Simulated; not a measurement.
The cost of calculations on C4H6O2S

C4H6O2S (SMILES CC1C(=O)CS1=O) has 13 atoms, and is taken here as neutral and with spin multiplicity 1. A run at the r²SCAN-D4/def2-SVP level (132 basis functions) finished in 1.9 s, on 4 threads of an Arm Neoverse V1.

Neighbour distances include: S–O 1.46 Å, C–S 1.87 to 1.89 Å, C–O 1.20 Å, C–C 1.50 to 1.52 Å. Single points, computed with an electronic-structure code. Each run used 4 threads of an Arm Neoverse V1.

Method     Basis                     Energy (hartree)  Wall time  Notes
r²SCAN-D4  def2-SVP (132 functions)  −704.05666        1.9 s      no search from other starts
HF         STO-3G (45 functions)     −693.78116        0.18 s

No ratio is drawn from the two times, since the runs differ in settings.

The r²SCAN-D4/def2-SVP run was launched with:
    dft run input.yaml --threads 4 --pin off --max-ram 7830MiB --events-out events.jsonl --progress --plain --runs-dir runs

Each time is the wall time of a single run on a shared host, where other jobs can slow it. The program was a development build of December 2026, and later builds may differ in speed. Unless noted, its times include a search for a lower state from other starts. The results hold for the settings shown, and need not be converged.
